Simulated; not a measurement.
# The cost of calculations on InGa15N16

The system is a periodic cell of composition InGa15N16. A run at the HSE06 level (128 atoms, 1×1×1 k mesh) finished in 85 s, on one NVIDIA GB300 GPU and 8 threads of an Arm Neoverse V2.

Cell: 128 atoms, space group P1, edges of 12.808 Å, angles of 60°, 11.61 Å³ per atom. Single point with forces, populations and analysis of states, run with an electronic-structure code. Settings: plane waves to 420 eV with PAW; a 1×1×1 k mesh; no spin polarisation. HSE06 took 85 s on one NVIDIA GB300 GPU and 8 threads of an Arm Neoverse V2. Result: gap 2.77 eV, largest force 0.125 eV/Å.

Starting cell: 128 atoms, space group P1, edges of 12.806 Å, angles of 60°, 11.60 Å³ per atom. Relaxation of the atoms and part of the cell, run with an electronic-structure code. Further output: populations. Settings: plane waves to 420 eV with PAW; a 1×1×1 shifted k mesh; no spin polarisation. PBEsol took 9.3 s on one NVIDIA GB300 GPU and 8 threads of an Arm Neoverse V2. Result: relaxed volume 11.61 Å³/atom, gap 2.69 eV.

The HSE06 run was launched with `dft run in.yaml --threads 8 --pin off --max-ram 118750MiB --runs-dir r --events-out ev --progress --plain --backend cuda --devices 0,`.

Times are wall-clock times, each measured once on a host shared with other jobs, which makes it rough. Other jobs may have used the GPU too. The program was a development build of December 2026, and later builds may differ in speed. Gaps are read on the k mesh, which can miss the band edges. The results hold for the settings shown, and need not be converged.
